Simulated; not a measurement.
# The cost of calculations on Rb2PtCl6

The system is a crystal of composition Rb2PtCl6. A relaxation of cell and atoms at the r²SCAN+rVV10 level (9 atoms, 6×6×4 k mesh) took 63 s, on 4 threads of an Arm Neoverse V1. Every run below took under five minutes.

Starting cell: 9 atoms, space group P-31m, edges of 7.372, 7.372 and 6.036 Å, angles of 90°, 90° and 120°, 31.57 Å³ per atom. Relaxation of cell and atoms, computed with an electronic-structure code. Settings: plane waves to 500 eV with PAW; a 6×6×4 k mesh; no spin polarisation. r²SCAN+rVV10 took 63 s on 4 threads of an Arm Neoverse V1. Result: relaxed volume 31.28 Å³/atom, gap 2.24 eV.

Starting cell: 9 atoms, space group P-31m, edges of 6.733, 6.733 and 6.319 Å, angles of 90°, 90° and 120°, 27.57 Å³ per atom. Relaxation of cell and atoms, run with an electronic-structure code. Settings: plane waves to 420 eV with PAW; a 6×6×4 k mesh; no spin polarisation. PBEsol took 48 s on 4 threads of an Arm Neoverse V1. Result: relaxed volume 31.57 Å³/atom, gap 1.91 eV.

The r²SCAN+rVV10 run was launched with `dft run input.yaml --threads 4 --pin off --max-ram 4608MiB --backend cpu --events-out ev --progress --plain --runs-dir out`.

Each time is the wall time of a single run on a shared host, where other jobs can slow it. The times of the program are those of a development build of December 2026. Gaps are read on the k mesh, which can miss the band edges. Results belong to these settings; their convergence is not shown here.
